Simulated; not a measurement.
# How long does CCSD(T) take for C2H4BN?

C2H4BN has 8 atoms, and is taken here as neutral and with spin multiplicity 1. A run at the CCSD(T)/def2-TZVPP level (180 basis functions) took 24 s, on 2 threads of an Intel Xeon Platinum 8488C (Sapphire Rapids). Every run below took under a minute.

Neighbour distances: C–N 1.29 Å, B–N 1.27 Å, B–C 1.52 Å, C–H 1.09 to 1.11 Å. Single points, computed with an electronic-structure code. Settings: def2-TZVPP (180 functions). Each one ran with 2 threads of an Intel Xeon Platinum 8488C (Sapphire Rapids).

| Method | Energy (hartree) | Correlation energy (hartree) | HOMO–LUMO gap (eV) | Wall time | Notes |
| --- | --- | --- | --- | --- | --- |
| PBE-D4 | −157.98105 | – | – | 1.4 s |  |
| r²SCAN-D4 | −158.09158 | – | – | 2.0 s |  |
| B3LYP-D4 | −158.20971 | – | – | 1.5 s |  |
| PBE0-D4 | −157.99181 | – | 3.18 | 1.5 s |  |
| ωB97M-V | −158.12065 | – | – | 4.1 s |  |
| CCSD(T) | −157.83406 | −0.65896 | – | 24 s | 4 frozen orbitals |

At the same numerical settings on the same kind of machine, r²SCAN-D4 took about 1.4 times as long as PBE-D4, ωB97M-V about 2.9 times and CCSD(T) about 17 times.

The CCSD(T) run was launched with `dft run in.yaml --threads 2 --pin off --events-out ev --progress --plain --max-ram 4352MiB`.

Times are wall-clock times, each measured once on a host shared with other jobs, which makes it rough. The times of the program are those of a development build of December 2026. Unless noted, its times include a search for a lower state from other starts. The results hold for the settings shown, and need not be converged.
